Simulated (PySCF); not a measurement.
# C2H6F3InO: results and run times by method

C2H6F3InO has 13 atoms, and is taken here as neutral and with spin multiplicity 1. A run at the CCSD(T)/def2-SVP level (140 basis functions) needed 11 min in PySCF, on 2 threads of an Arm Neoverse V1.

Neighbour distances: In–F 1.94 Å, In–O 2.22 Å, C–O 1.43 Å, C–H 1.09 Å. Single points, computed with PySCF 2.14.0. Settings: density fitting; core potential. Each run used 2 threads of an Arm Neoverse V1.

| Method | Basis | Energy (hartree) | Correlation energy (hartree) | HOMO–LUMO gap (eV) | Dipole (D) | Wall time | Notes |
| --- | --- | --- | --- | --- | --- | --- | --- |
| PBE-D4 | def2-TZVPP (320 functions) | −644.53898 | – | 5.02 | 5.29 | 70 s |  |
| SVWN5 | def2-TZVPP (320 functions) | −641.51064 | – | 4.72 | 5.39 | 55 s |  |
| r²SCAN-D4 | def2-TZVPP (320 functions) | −644.87269 | – | 5.66 | 5.39 | 2.8 min |  |
| B3LYP-D4 | def2-TZVPP (320 functions) | −645.09347 | – | 7.08 | 5.43 | 64 s |  |
| PBE0-D4 | def2-TZVPP (320 functions) | −644.54438 | – | 7.70 | 5.42 | 64 s |  |
| ωB97M-V | def2-TZVPP (320 functions) | −644.81509 | – | 12.08 | 5.43 | 4.4 min |  |
| B2PLYP | def2-TZVPP (320 functions) | −644.51522 | – | – | – | 71 s | 10 frozen orbitals |
| MP2 | def2-TZVPP (320 functions) | −643.54516 | −1.63092 | – | – | 24 s | 10 frozen orbitals |
| CCSD(T) | def2-SVP (140 functions) | −642.53361 | −1.19206 | – | – | 11 min | 10 frozen orbitals |

On like hardware and at like settings, ωB97M-V/def2-TZVPP took about 3.7 times as long as PBE-D4/def2-TZVPP, B2PLYP/def2-TZVPP about as long and MP2/def2-TZVPP about 0.34 times. A ratio under one can come from fewer iterations or a quieter host. No ratio to PBE-D4/def2-TZVPP is drawn for CCSD(T)/def2-SVP, since the runs differ in settings.

The CCSD(T)/def2-SVP run was launched with `python input.py`.

Times are wall-clock times, each measured once on a shared host, where other jobs can slow it. Results belong to these settings; their convergence is not shown here.
